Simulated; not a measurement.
# C2H2P2 at 2 levels of theory: results, times and hardware

C2H2P2 (SMILES P=C=C=P) has 6 atoms, and is taken here as neutral and with spin multiplicity 1. A run at the r²SCAN-D4/def2-SVP level (74 basis functions) took 1.6 s, on 1 thread of an Arm Neoverse V2.

Neighbour distances: C–P 1.67 Å, C–C 1.25 Å, P–H 1.41 Å. Single points, run with an electronic-structure code. Each one ran with 1 thread of an Arm Neoverse V2.

| Method | Basis | Energy (hartree) | Wall time | Notes |
| --- | --- | --- | --- | --- |
| r²SCAN-D4 | def2-SVP (74 functions) | −759.65081 | 1.6 s | no search from other starts |
| HF | STO-3G (30 functions) | −749.63825 | 0.12 s |  |

No cost ratio is given, since the runs differ in settings.

The r²SCAN-D4/def2-SVP run was launched with `dft run input.yaml --threads 1 --pin off --max-ram 2610MiB --events-out events.jsonl --progress --plain --runs-dir runs`.

Times are wall-clock times, each measured once on a shared host, where other jobs can slow it. The times of the program are those of a development build of December 2026. Unless noted, its times include a search for a lower state from other starts. The results hold for the settings shown, and need not be converged.
